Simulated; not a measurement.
# C5H11NO at 3 levels of theory: results, times and hardware

C5H11NO (SMILES COC1(N)CCC1) has 18 atoms, and is taken here as neutral and with spin multiplicity 1. A run at the CCSD(T)/def2-SVP level (153 basis functions) took 81 s, on 2 threads of an Arm Neoverse V2.

Neighbour distances include: C–O 1.40 to 1.42 Å, C–N 1.44 Å, C–C 1.55 to 1.56 Å, N–H 1.02 Å. Single points, computed with an electronic-structure code. Each one ran with 2 threads of an Arm Neoverse V2.

| Method | Basis | Energy (hartree) | Correlation energy (hartree) | Wall time | Notes |
| --- | --- | --- | --- | --- | --- |
| MP2 | def2-TZVPP (371 functions) | −326.44693 | −1.30716 | 19 s | 7 frozen orbitals |
| CCSD(T) | def2-SVP (153 functions) | −325.93721 | −1.16400 | 81 s | 7 frozen orbitals |

No cost ratio is given, since the runs differ in settings.

Another geometry was used too. Neighbour distances include: C–O 1.40 to 1.41 Å, C–N 1.45 Å, C–C 1.54 to 1.55 Å, N–H 1.01 Å. Single point, computed with an electronic-structure code. Settings: def2-SVP (153 functions); no search from other starts. r²SCAN-D4 took 3.9 s on 2 threads of an Arm Neoverse V2. Result: energy −326.65558 hartree, HOMO–LUMO gap 7.00 eV.

The CCSD(T)/def2-SVP run was launched with `dft run input.yaml --threads 2 --pin off --max-ram 5220MiB --events-out events.jsonl --progress --plain --runs-dir runs`.

Times are wall-clock times, each measured once on a host shared with other jobs, which makes it rough. The times of the program are those of a development build of December 2026. Unless noted, its times include a search for a lower state from other starts. Results belong to these settings; their convergence is not shown here.
